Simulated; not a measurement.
# How long does PBE-QIDH take for CH6FInOSi?

CH6FInOSi has 11 atoms, and is taken here with a charge of +1 and with spin multiplicity 2. A run at the PBE-QIDH/def2-SVP level (116 basis functions) took 7.5 s, on 4 threads of an Arm Neoverse V2. Every run below took under a minute.

Neighbour distances include: In–Si 2.58 Å, Si–F 1.61 Å, Si–O 1.65 Å, Si–C 1.86 Å. Single point with forces, run with an electronic-structure code. Settings: def2-SVP (116 functions); unrestricted; core potential. PBE-QIDH (12 frozen orbitals) took 7.5 s on 4 threads of an Arm Neoverse V2. Result: energy −695.10004 hartree.

Another geometry was used too. Neighbour distances include: In–Si 2.89 Å, Si–F 1.81 Å, Si–O 1.84 Å, Si–C 2.08 Å. The geometry need not be a minimum. Single point, computed with an electronic-structure code. Settings: def2-TZVPD (270 functions); unrestricted; core potential. B97M-V took 34 s on 4 threads of an Arm Neoverse V2. Result: energy −696.05897 hartree.

The PBE-QIDH/def2-SVP run was launched with `dft run in.yaml --threads 4 --pin off --events-out ev --progress --plain --max-ram 10444MiB`.

Each time is the wall time of a single run on a shared host, where other jobs can slow it. The times of the program are those of a development build of December 2026. Unless noted, its times include a search for a lower state from other starts. Results belong to these settings; their convergence is not shown here.
